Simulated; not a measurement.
# HfSiH3O4I3: results and run times by method

HfSiH3O4I3 has 12 atoms, and is taken here as neutral and with spin multiplicity 1. A run at the CCSD(T)/def2-SVP level (178 basis functions) finished in 3.5 min, on 8 threads of an AMD EPYC 7R43 (Zen 3). Every run below took under five minutes.

Neighbour distances include: Hf–I 2.70 Å, Hf–Si 3.55 Å, Hf–O 1.89 Å, Si–O 1.64 to 1.67 Å. Single points, computed with an electronic-structure code. Settings: core potential. Each one ran with 8 threads of an AMD EPYC 7R43 (Zen 3).

| Method | Basis | Energy (hartree) | Dipole (D) | Wall time | Notes |
| --- | --- | --- | --- | --- | --- |
| LDA | def2-TZVPP | −1529.37629 | 2.65 | 3.4 s | also forces |
| PBE-D4 | def2-TZVPP | −1533.54778 | 2.64 | 4.9 s | also forces |
| B97M-V | def2-TZVPP | −1533.81342 | 2.55 | 17 s | also forces |
| r²SCAN-D4 | def2-TZVPP | −1534.23347 | 2.67 | 8.7 s | also forces |
| B3LYP-D4 | def2-TZVPP | −1534.36009 | 2.60 | 13 s | also forces |
| PBE0-D4 | def2-TZVPP | −1533.61788 | 2.61 | 13 s | also forces |
| ωB97M-V | def2-TZVPP | −1533.79533 | 2.71 | 26 s | also forces |
| B2PLYP | def2-TZVPP | −1533.11751 | – | 19 s |  |
| MP2 | def2-TZVPP | −1531.16928 | – | 14 s |  |
| CCSD(T) | def2-SVP (178 functions) | −1529.20721 | – | 3.5 min |  |

With matching settings and hardware, r²SCAN-D4/def2-TZVPP took about 1.8 times as long as PBE-D4/def2-TZVPP, and ωB97M-V/def2-TZVPP about 5.3 times. No ratio to PBE-D4/def2-TZVPP is drawn for B2PLYP/def2-TZVPP, MP2/def2-TZVPP or CCSD(T)/def2-SVP, since the runs differ in settings.

The CCSD(T)/def2-SVP run was launched with `dft run input.yaml --threads 8 --pin off --max-ram 24576MiB --backend cpu --events-out ev --progress --plain --runs-dir out`.

Times are wall-clock times, each measured once on a shared host, where other jobs can slow it. The times of the program are those of a development build of December 2026. Unless noted, its times include a search for a lower state from other starts. Results belong to these settings; their convergence is not shown here.
